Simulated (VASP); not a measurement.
The cost of calculations on Zn8PO7

The system is a supercell of composition Zn8PO7. A run at the r²SCAN level (16 atoms, 2×2×2 shifted k mesh) finished in 8.3 min in VASP, with 1 MPI rank on an AMD EPYC (Zen 5).

Cell: 16 atoms, edges of 6.460, 5.594 and 5.215 Å, angles of 90°, 11.78 Å³ per atom. Single points with forces, stress and populations, run with VASP 6.6.1. Settings: plane waves to 520 eV with PAW (O, P, Zn); a 2×2×2 shifted k mesh; spin-polarised. Hardware for each run: 1 MPI rank on an AMD EPYC (Zen 5).

Method     Gap (eV)  Pressure (GPa)  Largest force (eV/Å)  Net moment (μB)  Wall time
PBEsol-D4  0.08      22.1            12.575                0.73             3.8 min
revPBE     0.15      34.2            12.758                0.85             3.4 min
r²SCAN     0.37      25.7            12.986                1.00             8.3 min

No ratio to PBEsol-D4 is drawn for r²SCAN, since the runs differ in settings. From PBEsol-D4 to r²SCAN the gap goes from 0.08 to 0.37 eV. The forces show that the atoms are well away from equilibrium. The time of r²SCAN includes a first step with PBE, which took 2.9 min.

Each step of the r²SCAN run was launched with:
    mpirun -np 1 vasp_std > vasp.out

Each time is the wall time of a single run on a host shared with other jobs, which makes it rough. Gaps lie between the cell's highest filled and lowest empty level on the k mesh. The results hold for the settings shown, and need not be converged.
